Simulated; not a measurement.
# B2O: results and run times by method

B2O has 3 atoms, and is taken here with a charge of +1 and with spin multiplicity 4, which need not be its ground state. A run at the CCSDT(Q)/cc-pVDZ level (42 basis functions) needed 15 s, on 1 thread of an Intel Xeon 6975P-C (Granite Rapids). Every run below took under a minute.

Neighbour distances: B–O 1.30 to 1.33 Å. Single points, run with an electronic-structure code. Settings: cc-pVDZ (42 functions); unrestricted. Hardware for each run: 1 thread of an Intel Xeon 6975P-C (Granite Rapids).

| Method | Energy (hartree) | Correlation energy (hartree) | Wall time | Notes |
| --- | --- | --- | --- | --- |
| BLYP | −124.38335 | – | 0.54 s |  |
| PBE | −124.24704 | – | 0.54 s |  |
| r²SCAN | −124.34855 | – | 1.1 s |  |
| HF | −123.79510 | – | 0.18 s |  |
| B3LYP | −124.40502 | – | 0.54 s |  |
| PBE0 | −124.25150 | – | 0.63 s |  |
| ωB97M-V | −124.35362 | – | 1.8 s |  |
| B2PLYP | −124.28382 | – | 0.81 s | 3 frozen orbitals |
| RPA@PBE | −124.19077 | −0.41788 | 0.72 s | 3 frozen orbitals |
| CCSD(T) | −124.06169 | −0.26659 | 1.2 s | 3 frozen orbitals |
| CCSDT(Q) | −124.06358 | −0.26848 | 15 s | 3 frozen orbitals |

No ratio to PBE is drawn for the higher levels, because of searches for a lower state. CCSDT(Q) lies 1.89 millihartree below CCSD(T).

The CCSDT(Q) run was launched with `dft run in.yaml --threads 1 --pin off --events-out ev --progress --plain --max-ram 2393MiB`.

Each time is the wall time of a single run on a host shared with other jobs, which makes it rough. The program was a development build of December 2026, and later builds may differ in speed. Unless noted, its times include a search for a lower state from other starts. The results hold for the settings shown, and need not be converged.
